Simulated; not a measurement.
# What HF and r²SCAN cost for SiNH4OClF

SiNH4OClF has 9 atoms, and is taken here with a charge of +1 and with spin multiplicity 1. A run at the r²SCAN-D4/def2-SVP level (98 basis functions) finished in 1.5 s, on 1 thread of an Intel Xeon 6975P-C (Granite Rapids).

Neighbour distances: Cl–F 1.71 Å, Si–O 1.48 Å, Si–N 1.65 Å, N–H 1.02 Å. No bond of normal length joins ClF, SiNH2O, H and H, which come within 0.81 Å. Single points, computed with an electronic-structure code. Hardware for each run: 1 thread of an Intel Xeon 6975P-C (Granite Rapids).

| Method | Basis | Energy (hartree) | HOMO–LUMO gap (eV) | Wall time | Notes |
| --- | --- | --- | --- | --- | --- |
| r²SCAN-D4 | def2-SVP (98 functions) | −980.90784 | 2.92 | 1.5 s | no search from other starts |
| HF | STO-3G (37 functions) | −967.70911 | – | 0.18 s |  |

No ratio is drawn from the two times, since the runs differ in settings.

The r²SCAN-D4/def2-SVP run was launched with `dft run input.yaml --threads 1 --pin off --max-ram 2610MiB --events-out events.jsonl --progress --plain --runs-dir runs`.

Each time is the wall time of a single run on a host shared with other jobs, which makes it rough. The program was a development build of December 2026, and later builds may differ in speed. Unless noted, its times include a search for a lower state from other starts. Results belong to these settings; their convergence is not shown here.
